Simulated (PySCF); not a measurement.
# C5H7FO at 2 levels of theory: results, times and hardware

C5H7FO (SMILES CC(=O)C=CCF) has 14 atoms, and is taken here as neutral and with spin multiplicity 1. An NMR calculation at the CAM-B3LYP/pcSseg-1 level (154 basis functions) finished in 19 s in PySCF, on 1 thread of an Arm Neoverse V1. Every run below took under a minute.

Neighbour distances: C–F 1.37 Å, C–O 1.21 Å, C–C 1.33 to 1.51 Å, C–H 1.08 to 1.10 Å. NMR calculation, run with PySCF 2.14.0 (with in-house routines). Settings: pcSseg-1 (154 functions); density fitting; continuum solvent, methanol. CAM-B3LYP took 19 s on 1 thread of an Arm Neoverse V1. Result: mean C shielding 60.6 ppm, mean H shielding 27.06 ppm, HOMO–LUMO gap 8.62 eV.

Another geometry was used too. Neighbour distances: C–F 1.37 Å, C–O 1.21 Å, C–C 1.33 to 1.51 Å, C–H 1.09 to 1.10 Å. Single point, run with PySCF 2.14.0 (with in-house routines). Settings: 6-311G** (168 functions); density fitting. TPSS took 23 s on 1 thread of an Arm Neoverse V1. Result: energy −369.92807 hartree, HOMO–LUMO gap 3.23 eV, dipole 1.75 D.

Each time is the wall time of a single run on a shared host, where other jobs can slow it. Results belong to these settings; their convergence is not shown here.
